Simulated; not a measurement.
# The cost of calculations on PNHO

PNHO has 4 atoms, and is taken here as neutral and with spin multiplicity 4, which need not be its ground state. A run at the CCSD(T)/def2-QZVPP level (214 basis functions) took 1.9 min, on 4 threads of an Arm Neoverse V2. Every run below took under five minutes.

Neighbour distances: P–O 1.47 Å, P–N 1.55 Å, N–H 1.02 Å. Single points, run with an electronic-structure code. Settings: unrestricted.

| Method | Basis | Energy (hartree) | Correlation energy (hartree) | Wall time | Hardware | Notes |
| --- | --- | --- | --- | --- | --- | --- |
| BLYP | def2-QZVPP (214 functions) | −471.82762 | – | 18 s | 1 thread, Arm Neoverse V2 |  |
| PBE | def2-QZVPP (214 functions) | −471.54712 | – | 14 s | 1 thread, Arm Neoverse V2 |  |
| B97M-V | def2-QZVPP (214 functions) | −471.71088 | – | 49 s | 1 thread, Arm Neoverse V2 |  |
| r²SCAN | def2-QZVPP (214 functions) | −471.75529 | – | 30 s | 1 thread, Arm Neoverse V2 |  |
| HF | def2-QZVPP (214 functions) | −470.57551 | – | 25 s | 1 thread, Arm Neoverse V2 |  |
| B3LYP | def2-QZVPP (214 functions) | −471.85459 | – | 10 s | 1 thread, Arm Neoverse V2 |  |
| PBE0 | def2-QZVPP (214 functions) | −471.56451 | – | 11 s | 1 thread, Arm Neoverse V2 |  |
| ωB97M-V | def2-QZVPP (214 functions) | −471.76603 | – | 57 s | 1 thread, Arm Neoverse V2 |  |
| B2PLYP | def2-QZVPP (214 functions) | −471.63360 | – | 20 s | 1 thread, Arm Neoverse V2 | 7 frozen orbitals |
| CCSD(T) | def2-TZVPP (118 functions) | −471.11407 | −0.55710 | 26 s | 1 × NVIDIA H100 + 2 threads, AMD EPYC 7R13 (Zen 3) | 7 frozen orbitals |
| CCSD(T) | def2-QZVPP (214 functions) | −471.17283 | −0.59731 | 1.9 min | 4 threads, Arm Neoverse V2 | 7 frozen orbitals |

No ratio to PBE/def2-QZVPP is drawn for the higher levels, because of different hardware or settings or searches for a lower state.

The CCSD(T)/def2-QZVPP run was launched with `dft run in.yaml --threads 4 --pin off --events-out ev --progress --plain --max-ram 9574MiB`.

Each time is the wall time of a single run on a host shared with other jobs, which makes it rough. Other jobs may have used the GPU too. The program was a development build of December 2026, and later builds may differ in speed. Unless noted, its times include a search for a lower state from other starts. The results hold for the settings shown, and need not be converged.
